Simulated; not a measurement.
# C5H8Cl2Si at 2 levels of theory: results, times and hardware

C5H8Cl2Si (SMILES ClC=C1CC(CCl)[SiH2]1) has 16 atoms, and is taken here as neutral and with spin multiplicity 1. A run at the r²SCAN-D4/def2-SVP level (164 basis functions) needed 3.3 s, on 4 threads of an Arm Neoverse V1. Every run below took under ten seconds.

Neighbour distances include: C–Cl 1.72 to 1.79 Å, Si–C 1.89 to 1.94 Å, C–C 1.32 to 1.55 Å, Si–H 1.46 Å. Single points, run with an electronic-structure code. Each one ran with 4 threads of an Arm Neoverse V1.

| Method | Basis | Energy (hartree) | Wall time | Notes |
| --- | --- | --- | --- | --- |
| r²SCAN-D4 | def2-SVP (164 functions) | −1404.47102 | 3.3 s | no search from other starts |
| HF | STO-3G (60 functions) | −1386.42327 | 0.34 s |  |

No cost ratio is given, since the runs differ in settings.

The r²SCAN-D4/def2-SVP run was launched with `dft run input.yaml --threads 4 --pin off --max-ram 7830MiB --events-out events.jsonl --progress --plain --runs-dir runs`.

Each time is the wall time of a single run on a shared host, where other jobs can slow it. The times of the program are those of a development build of December 2026. Unless noted, its times include a search for a lower state from other starts. Results belong to these settings; their convergence is not shown here.
